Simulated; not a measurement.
CFS at 10 levels of theory: results, times and hardware

CFS has 3 atoms, and is taken here with a charge of +1 and with spin multiplicity 1. A run at the CCSDT(Q)/cc-pVDZ level (46 basis functions) needed 35 s, on 1 thread of an AMD EPYC. Every run below took under a minute.

Neighbour distances: C–S 1.57 Å, C–F 1.30 Å. Single points, run with an electronic-structure code. Settings: cc-pVDZ (46 functions). Hardware for each run: 1 thread of an AMD EPYC.

Method    Energy (hartree)  Correlation energy (hartree)  Wall time  Notes
PBE       −535.41377        –                             1.8 s      unrestricted
r²SCAN    −535.61994        –                             10 s       unrestricted; also forces
HF        −534.42934        –                             4.0 s      unrestricted
B3LYP     −535.72268        –                             3.9 s      unrestricted
ωB97M-V   −535.65418        –                             13 s       unrestricted; also forces
ωB97X-V   −535.59260        –                             25 s       unrestricted
B2PLYP    −535.46145        –                             8.5 s      7 frozen orbitals; unrestricted
RPA@PBE   −535.05777        −0.69421                      3.8 s      7 frozen orbitals; unrestricted
CCSD(T)   −534.89262        −0.49239                      6.0 s      7 frozen orbitals; also forces
CCSDT(Q)  −534.89610        −0.49586                      35 s       7 frozen orbitals

No ratio to PBE is drawn for the higher levels, because of different settings or searches for a lower state. ⟨S²⟩ of the unrestricted determinant reaches 0.88, against 0.00 for a pure spin state. CCSDT(Q) lies 3.48 millihartree below CCSD(T).

The CCSDT(Q) run was launched with:
    dft run in.yaml --threads 1 --pin off --events-out ev --progress --plain --max-ram 2393MiB

Times are wall-clock times, each measured once on a host shared with other jobs, which makes it rough. The times of the program are those of a development build of December 2026. Unless noted, its times include a search for a lower state from other starts. Results belong to these settings; their convergence is not shown here.
